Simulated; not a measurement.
How long does r²SCAN take for C4H8Cl?

C4H8Cl (SMILES CC(C)[CH+]Cl) has 13 atoms, and is taken here with a charge of +1 and with spin multiplicity 1. A run at the r²SCAN-D4/def2-SVP level (114 basis functions) took 4.2 s, on 2 threads of an Arm Neoverse N1. Every run below took under ten seconds.

Neighbour distances: C–Cl 1.63 Å, C–C 1.44 to 1.54 Å, C–H 1.09 to 1.11 Å. Single points, run with an electronic-structure code. Each one ran with 2 threads of an Arm Neoverse N1.

Method     Basis                     Energy (hartree)  Wall time  Notes
r²SCAN-D4  def2-SVP (114 functions)  −616.72290        4.2 s      no search from other starts
HF         STO-3G (37 functions)     −608.56902        0.28 s

No cost ratio is given, since the runs differ in settings.

The r²SCAN-D4/def2-SVP run was launched with:
    dft run input.yaml --threads 2 --pin off --max-ram 4350MiB --events-out events.jsonl --progress --plain --runs-dir runs

Each time is the wall time of a single run on a host shared with other jobs, which makes it rough. The program was a development build of December 2026, and later builds may differ in speed. Unless noted, its times include a search for a lower state from other starts. Results belong to these settings; their convergence is not shown here.
